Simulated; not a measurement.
# LiSiSF: results and run times by method

LiSiSF (SMILES F[Si]1=[S+][Li-]1) has 4 atoms, and is taken here as neutral and with spin multiplicity 1. A run at the CCSD(T)/def2-TZVPP level (134 basis functions) needed 49 s, on 1 thread of an Intel Xeon at 2.5 GHz (Skylake/Cascade Lake). Every run below took under a minute.

Neighbour distances: Si–S 2.06 Å, Si–F 1.64 Å, Li–S 2.24 Å, Li–Si 2.49 Å. Single points, run with an electronic-structure code. Hardware for each run: 1 thread of an Intel Xeon at 2.5 GHz (Skylake/Cascade Lake).

| Method | Basis | Energy (hartree) | Correlation energy (hartree) | HOMO–LUMO gap (eV) | Dipole (D) | Wall time | Notes |
| --- | --- | --- | --- | --- | --- | --- | --- |
| PBE0 | def2-TZVPD (146 functions) | −794.85748 | – | 4.72 | 6.66 | 13 s | also forces |
| CCSD(T) | def2-TZVPP (134 functions) | −794.14635 | −0.61410 | – | – | 49 s | 11 frozen orbitals |

No cost ratio is given, since the runs differ in settings. A busy host probably lengthened the run of CCSD(T)/def2-TZVPP.

Another geometry was used too. Neighbour distances: Si–S 2.09 Å, Si–F 1.64 Å, Li–S 2.25 Å, Li–Si 2.52 Å. Single point, computed with an electronic-structure code. Settings: def2-SVP (59 functions); no search from other starts. r²SCAN-D4 took 6.1 s on 1 thread of an Intel Xeon at 2.5 GHz (Skylake/Cascade Lake). Result: energy −794.75652 hartree.

A busy host probably lengthened the run of r²SCAN-D4.

The CCSD(T)/def2-TZVPP run was launched with `dft run input.yaml --threads 1 --pin off --max-ram 2610MiB --events-out events.jsonl --progress --plain --runs-dir runs`.

Each time is the wall time of a single run on a host shared with other jobs, which makes it rough. The times of the program are those of a development build of December 2026. Unless noted, its times include a search for a lower state from other starts. Results belong to these settings; their convergence is not shown here.
